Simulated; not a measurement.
# The cost of calculations on PdS2

PdS2 has 3 atoms, and is taken here as neutral and with spin multiplicity 5, which need not be its ground state. A run at the CCSD(T)/def2-TZVPP level (140 basis functions) needed 34 s, on 2 threads of an Arm Neoverse V2, building on an earlier run.

Neighbour distances: Pd–S 2.62 Å, S–S 1.95 Å. Single points, computed with an electronic-structure code. Settings: unrestricted; core potential; started from an earlier run. Each one ran with 2 threads of an Arm Neoverse V2.

| Method | Basis | Energy (hartree) | Correlation energy (hartree) | Wall time | Notes |
| --- | --- | --- | --- | --- | --- |
| PBE-D4 | def2-TZVP (114 functions) | −923.94086 | – | 3.6 s | no search from other starts |
| revPBE-D4 | def2-TZVP (114 functions) | −924.18422 | – | 4.8 s | no search from other starts |
| B97M-V | def2-TZVP (114 functions) | −924.03390 | – | 34 s | no search from other starts |
| r²SCAN-D4 | def2-TZVP (114 functions) | −924.24694 | – | 17 s | no search from other starts |
| HF | def2-TZVP (114 functions) | −922.09482 | – | 2.2 s | no search from other starts |
| B3LYP-D4 | def2-TZVP (114 functions) | −924.33328 | – | 9.0 s | no search from other starts |
| HSE06-D4 | def2-TZVP (114 functions) | −923.95030 | – | 9.0 s | no search from other starts |
| PBE0-D4 | def2-TZVP (114 functions) | −923.96538 | – | 22 s |  |
| MP2 | def2-TZVP (114 functions) | −922.85881 | −0.76398 | 3.6 s | 10 frozen orbitals; no search from other starts |
| RPA@PBE | def2-TZVP (114 functions) | −923.19746 | −1.17011 | 4.5 s | 10 frozen orbitals; no search from other starts |
| CCSD(T) | def2-TZVPP (140 functions) | −923.08106 | −0.98333 | 34 s | 10 frozen orbitals; no search from other starts |

No ratio to PBE-D4/def2-TZVP is drawn for the higher levels, because of different settings or a start from an earlier run.

The CCSD(T)/def2-TZVPP run was launched with `dft run in.yaml --threads 2 --pin off --events-out ev --progress --plain --max-ram 4352MiB`.

Times are wall-clock times, each measured once on a host shared with other jobs, which makes it rough. The times of the program are those of a development build of December 2026. Unless noted, its times include a search for a lower state from other starts. Results belong to these settings; their convergence is not shown here.
